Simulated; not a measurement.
# CH3MgS at 6 levels of theory: results, times and hardware

CH3MgS has 6 atoms, and is taken here as neutral and with spin multiplicity 2. A run at the CCSD(T)/def2-TZVPP level (147 basis functions) took 81 s, on 2 threads of an Arm Neoverse V1. Every run below took under five minutes.

Neighbour distances include: C–S 1.72 Å, Mg–C 2.05 Å, S–H 1.35 Å, Mg–H 1.70 Å. Single points, computed with an electronic-structure code. Settings: def2-TZVPP (147 functions); unrestricted. Hardware for each run: 2 threads of an Arm Neoverse V1.

| Method | Energy (hartree) | Correlation energy (hartree) | Wall time | Notes |
| --- | --- | --- | --- | --- |
| PBE-D4 | −637.78246 | – | 2.5 s |  |
| r²SCAN-D4 | −638.05408 | – | 6.0 s |  |
| B3LYP-D4 | −638.18158 | – | 3.2 s |  |
| PBE0-D4 | −637.83810 | – | 3.1 s |  |
| ωB97M-V | −638.07006 | – | 11 s |  |
| CCSD(T) | −637.30606 | −0.59021 | 81 s | 7 frozen orbitals |

No ratio to PBE-D4 is drawn for the higher levels, because of different settings or searches for a lower state.

The CCSD(T) run was launched with `dft run in.yaml --threads 2 --pin off --events-out ev --progress --plain --max-ram 4352MiB`.

Times are wall-clock times, each measured once on a shared host, where other jobs can slow it. The program was a development build of December 2026, and later builds may differ in speed. Unless noted, its times include a search for a lower state from other starts. Results belong to these settings; their convergence is not shown here.
